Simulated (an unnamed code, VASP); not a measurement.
# The cost of calculations on Mg3CdO4

The system is a periodic cell of composition Mg3CdO4. A run at the HSE06 level (64 atoms, 1×1×1 k mesh) needed 6.4 min in VASP, on one NVIDIA H100 GPU and 4 MPI ranks on an AMD EPYC 7R13 (Zen 3).

Cell: 64 atoms, space group Amm2, edges of 8.764 Å, angles of 90°, 10.52 Å³ per atom. Single points with forces and stress, run with VASP 6.6.1. Settings: a 1×1×1 k mesh; no spin polarisation.
- r²SCAN (plane waves to 660 eV with PAW (Cd, Mg, O)): 15 min with 1 MPI rank on an Intel Xeon; gap 1.79 eV, pressure −0.2 GPa, largest force 0.153 eV/Å
- HSE06 (plane waves to 520 eV with PAW (Cd, Mg, O); PRECFOCK = Fast): 6.4 min on one NVIDIA H100 GPU and 4 MPI ranks on an AMD EPYC 7R13 (Zen 3); gap 2.68 eV, pressure −0.2 GPa, largest force 0.078 eV/Å

No cost ratio is given, since the runs differ in hardware and settings. The times of r²SCAN and HSE06 include a first step with PBE, which took 4.3 min and 90 s.

Starting cell: 64 atoms, space group P1, edges of 8.667 Å, angles of 90°, 10.17 Å³ per atom. Relaxation of the atoms and part of the cell, computed with the unnamed code. Further output: populations. Settings: plane waves to 420 eV with PAW; a 1×1×1 shifted k mesh; no spin polarisation; symmetry off; PBEsol. Result: relaxed volume 10.52 Å³/atom, gap 2.57 eV.

Each step of the HSE06 run was launched with `mpirun -np 4 vasp_gam > vasp.out`.

Times are wall-clock times, each measured once on a host shared with other jobs, which makes it rough. Other jobs may have used the GPU too. Gaps are read on the k mesh, which can miss the band edges. The 1×1×1 mesh is coarse, and a denser one would cost more. Results belong to these settings; their convergence is not shown here.
